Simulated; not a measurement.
# The cost of calculations on CH5AlFNO

CH5AlFNO (SMILES OC(F)[NH][AlH2]) has 10 atoms, and is taken here as neutral and with spin multiplicity 1. A geometry optimisation at the B3LYP-D4/def2-SVP level (99 basis functions) needed 54 s, on 2 threads of an Intel Xeon Platinum 8375C (Ice Lake).

Neighbour distances at the start include: Al–N 1.90 Å, C–F 1.39 Å, C–O 1.35 Å, C–N 1.48 Å. Geometry optimisations, run with an electronic-structure code. Settings: def2-SVP (99 functions).
- PBE-D4: 17 s on 4 threads of an AMD EPYC 7B13 (Zen 3); energy −512.68591 hartree, dipole 2.19 D
- B3LYP-D4: 54 s on 2 threads of an Intel Xeon Platinum 8375C (Ice Lake); energy −513.14346 hartree, dipole 2.30 D

No cost ratio is given, since the runs differ in hardware and settings.

The B3LYP-D4 run was launched with `dft run input.yaml --threads 2 --pin off --max-ram 3072MiB --backend cpu --events-out ev --progress --plain --runs-dir out`.

Times are wall-clock times, each measured once on a shared host, where other jobs can slow it. The program was a development build of December 2026, and later builds may differ in speed. Unless noted, its times include a search for a lower state from other starts. Results belong to these settings; their convergence is not shown here.
